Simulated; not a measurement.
# How long does CCSD(T) take for Si2N3H8?

Si2N3H8 (SMILES N[SiH]N[SiH2]N) has 13 atoms, and is taken here as neutral and with spin multiplicity 2. A run at the CCSD(T)/def2-TZVPP level (289 basis functions) needed 9.5 s, on one NVIDIA H100 GPU and 2 threads of an AMD EPYC 7R13 (Zen 3). Every run below took under ten seconds.

Neighbour distances: Si–N 1.71 to 1.73 Å, Si–H 1.48 to 1.50 Å, N–H 1.01 Å. Single points, run with an electronic-structure code. Settings: unrestricted. Hardware for each run: one NVIDIA H100 GPU and 2 threads of an AMD EPYC 7R13 (Zen 3).

| Method | Basis | Energy (hartree) | Correlation energy (hartree) | Dipole (D) | Wall time | Notes |
| --- | --- | --- | --- | --- | --- | --- |
| PBE-D4 | def2-TZVPP (289 functions) | −747.72089 | – | 2.04 | 3.4 s | also forces |
| r²SCAN-D4 | def2-TZVPP (289 functions) | −748.08010 | – | 2.03 | 3.3 s | also forces |
| B3LYP-D4 | def2-TZVPP (289 functions) | −748.28679 | – | 1.98 | 2.6 s | also forces |
| PBE0-D4 | def2-TZVPP (289 functions) | −747.79046 | – | – | 2.6 s |  |
| ωB97M-V | def2-TZVPP (289 functions) | −748.10552 | – | 2.00 | 3.9 s | also forces |
| B2PLYP | def2-TZVPP (289 functions) | −747.84705 | – | – | 2.6 s | 13 frozen orbitals |
| MP2 | def2-QZVPP (551 functions) | −747.01512 | −0.93257 | – | 4.0 s | 13 frozen orbitals |
| CCSD(T) | def2-TZVPP (289 functions) | −747.00609 | −0.95105 | – | 9.5 s | 13 frozen orbitals |

No ratio to PBE-D4/def2-TZVPP is drawn for the higher levels, because of different settings or searches for a lower state.

The CCSD(T)/def2-TZVPP run was launched with `dft run in.yaml --threads 2 --pin off --events-out ev --progress --plain --max-ram 22528MiB --backend cuda --devices 0, --max-vram 18GiB`.

Times are wall-clock times, each measured once on a host shared with other jobs, which makes it rough. Other jobs may have used the GPU too. The times of the program are those of a development build of December 2026. Unless noted, its times include a search for a lower state from other starts. Results belong to these settings; their convergence is not shown here.
